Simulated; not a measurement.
# The cost of calculations on GaH2SO

GaH2SO (SMILES [OH][GaH][S-]) has 5 atoms, and is taken here with a charge of −1 and with spin multiplicity 1. A run at the CCSD(T)/def2-TZVPPD level (179 basis functions) finished in 19 s, on 2 threads of an Intel Xeon 6975P-C (Granite Rapids). Every run below took under a minute.

Neighbour distances: Ga–S 2.11 Å, Ga–O 1.85 Å, Ga–H 1.59 Å, O–H 0.96 Å. Single points, run with an electronic-structure code. Settings: def2-TZVPPD (179 functions). Each one ran with 2 threads of an Intel Xeon 6975P-C (Granite Rapids).

| Method | Energy (hartree) | Correlation energy (hartree) | HOMO–LUMO gap (eV) | Wall time | Notes |
| --- | --- | --- | --- | --- | --- |
| PBE-D4 | −2399.11350 | – | – | 1.4 s |  |
| r²SCAN-D4 | −2399.57956 | – | – | 2.8 s |  |
| B3LYP-D4 | −2399.72921 | – | – | 2.0 s |  |
| PBE0-D4 | −2399.18003 | – | 4.67 | 2.2 s |  |
| ωB97M-V | −2399.50154 | – | – | 5.5 s |  |
| CCSD(T) | −2397.66901 | −0.70575 | – | 19 s | 15 frozen orbitals |

At the same numerical settings on the same kind of machine, r²SCAN-D4 took about 2.0 times as long as PBE-D4, ωB97M-V about 3.9 times and CCSD(T) about 14 times.

The CCSD(T) run was launched with `dft run in.yaml --threads 2 --pin off --events-out ev --progress --plain --max-ram 4352MiB`.

Each time is the wall time of a single run on a host shared with other jobs, which makes it rough. The times of the program are those of a development build of December 2026. Unless noted, its times include a search for a lower state from other starts. The results hold for the settings shown, and need not be converged.
